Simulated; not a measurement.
# How long does CCSDT(Q) take for CH3Al?

CH3Al has 5 atoms, and is taken here as neutral and with spin multiplicity 3, which need not be its ground state. A run at the CCSDT(Q)/cc-pVDZ level (47 basis functions) took 29 s, on 1 thread of an Arm Neoverse V1. Every run below took under a minute.

Neighbour distances: Al–C 1.78 Å, Al–H 1.57 Å, C–H 1.09 Å. Single points, computed with an electronic-structure code. Settings: cc-pVDZ (47 functions); unrestricted. Hardware for each run: 1 thread of an Arm Neoverse V1.

| Method | Energy (hartree) | Correlation energy (hartree) | Wall time | Notes |
| --- | --- | --- | --- | --- |
| BLYP | −282.14424 | – | 3.9 s |  |
| PBE | −281.97138 | – | 4.0 s |  |
| r²SCAN | −282.12091 | – | 9.5 s |  |
| HF | −281.39062 | – | 0.99 s |  |
| B3LYP | −282.19285 | – | 3.9 s |  |
| PBE0 | −282.00539 | – | 3.5 s |  |
| ωB97M-V | −282.11752 | – | 16 s |  |
| PBE-QIDH | −281.89195 | – | 5.5 s | 6 frozen orbitals |
| MP2 | −281.56697 | −0.17635 | 0.99 s | no frozen orbitals |
| RPA@PBE | −281.71430 | −0.33777 | 7.0 s | 6 frozen orbitals |
| CCSD(T) | −281.59718 | −0.20655 | 4.6 s | 6 frozen orbitals |
| CCSDT(Q) | −281.59840 | −0.20777 | 29 s | 6 frozen orbitals |

No ratio to PBE is drawn for the higher levels, because of searches for a lower state. CCSDT(Q) lies 1.22 millihartree below CCSD(T).

The CCSDT(Q) run was launched with `dft run in.yaml --threads 1 --pin off --events-out ev --progress --plain --max-ram 2393MiB`.

Times are wall-clock times, each measured once on a host shared with other jobs, which makes it rough. The times of the program are those of a development build of December 2026. Unless noted, its times include a search for a lower state from other starts. Results belong to these settings; their convergence is not shown here.
